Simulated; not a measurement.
CH2FInOS: results and run times by method

CH2FInOS has 7 atoms, and is taken here with a charge of +1 and with spin multiplicity 2. A run at the ωB97/def2-TZVPD level (237 basis functions) needed 29 s, on 4 threads of an Intel Xeon Platinum 8259CL (Cascade Lake). Every run below took under a minute.

Neighbour distances include: In–F 2.02 Å, In–C 2.16 Å, C–S 1.62 Å, C–O 1.32 Å. Single points, run with an electronic-structure code. Settings: unrestricted. Each run used 4 threads of an Intel Xeon Platinum 8259CL (Cascade Lake).

Method   Basis                       Energy (hartree)  Wall time  Notes
r²SCANh  STO-3G (53 functions)       −6290.00152       3.4 s      also forces
ωB97     def2-TZVPD (237 functions)  −802.49481        29 s       core potential

No cost ratio is given, since the runs differ in settings.

The ωB97/def2-TZVPD run was launched with:
    dft run in.yaml --threads 4 --pin off --events-out ev --progress --plain --max-ram 10444MiB

Times are wall-clock times, each measured once on a host shared with other jobs, which makes it rough. The program was a development build of December 2026, and later builds may differ in speed. Unless noted, its times include a search for a lower state from other starts. Results belong to these settings; their convergence is not shown here.
